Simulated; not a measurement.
C2H5NOS: results and run times by method

C2H5NOS (SMILES NC(S)C=O) has 10 atoms, and is taken here as neutral and with spin multiplicity 1. A run at the CCSD(T)/def2-TZVPP level (236 basis functions) needed 80 s, on 4 threads of an AMD EPYC 7B13 (Zen 3). Every run below took under five minutes.

Neighbour distances include: C–S 1.82 Å, C–O 1.20 Å, C–N 1.43 Å, C–C 1.52 Å. Single points, run with an electronic-structure code. Hardware for each run: 4 threads of an AMD EPYC 7B13 (Zen 3).

Method     Basis                       Energy (hartree)  Correlation energy (hartree)  HOMO–LUMO gap (eV)  Dipole (D)  Wall time  Notes
PBE-D4     def2-TZVPP (236 functions)  −607.05909        –                             3.39                1.67        1.8 s      also forces
r²SCAN-D4  def2-TZVPP (236 functions)  −607.32635        –                             3.91                1.75        3.1 s      also forces
B3LYP-D4   def2-TZVPP (236 functions)  −607.49929        –                             5.46                1.76        3.1 s      also forces
PBE0-D4    def2-TZVPP (236 functions)  −607.09692        –                             5.97                –           2.1 s
ωB97X-V    def2-TZVPP (236 functions)  −607.34134        –                             10.76               –           4.6 s
B2PLYP     def2-TZVPP (236 functions)  −607.17801        –                             –                   –           4.0 s      9 frozen orbitals
MP2        def2-QZVPP (448 functions)  −606.60349        −1.01593                      –                   –           16 s       9 frozen orbitals
CCSD(T)    def2-TZVPP (236 functions)  −606.59032        −1.02364                      –                   –           80 s       9 frozen orbitals

At the same numerical settings on the same kind of machine, r²SCAN-D4/def2-TZVPP took about 1.7 times as long as PBE-D4/def2-TZVPP, and B3LYP-D4/def2-TZVPP about 1.7 times. No ratio to PBE-D4/def2-TZVPP is drawn for the other higher levels, since the runs differ in settings.

The CCSD(T)/def2-TZVPP run was launched with:
    dft run in.yaml --threads 4 --pin off --events-out ev --progress --plain --max-ram 10444MiB

Times are wall-clock times, each measured once on a shared host, where other jobs can slow it. The program was a development build of December 2026, and later builds may differ in speed. Unless noted, its times include a search for a lower state from other starts. The results hold for the settings shown, and need not be converged.
